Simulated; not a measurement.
# C5H6ClFO at 2 levels of theory: results, times and hardware

C5H6ClFO (SMILES CCC(Cl)C(F)=C=O) has 14 atoms, and is taken here as neutral and with spin multiplicity 1. A run at the r²SCAN-D4/def2-SVP level (146 basis functions) needed 1.9 s, on 4 threads of an Arm Neoverse V2. Every run below took under ten seconds.

Neighbour distances include: C–Cl 1.82 Å, C–F 1.36 Å, C–O 1.16 Å, C–C 1.31 to 1.52 Å. Single points, run with an electronic-structure code. Each one ran with 4 threads of an Arm Neoverse V2.
- r²SCAN-D4 (def2-SVP, 146 functions; no search from other starts): 1.9 s; energy −828.70702 hartree
- HF (STO-3G, 50 functions): 0.18 s; energy −816.90936 hartree

No ratio is drawn from the two times, since the runs differ in settings.

The r²SCAN-D4/def2-SVP run was launched with `dft run input.yaml --threads 4 --pin off --max-ram 7830MiB --events-out events.jsonl --progress --plain --runs-dir runs`.

Times are wall-clock times, each measured once on a host shared with other jobs, which makes it rough. The program was a development build of December 2026, and later builds may differ in speed. Unless noted, its times include a search for a lower state from other starts. Results belong to these settings; their convergence is not shown here.
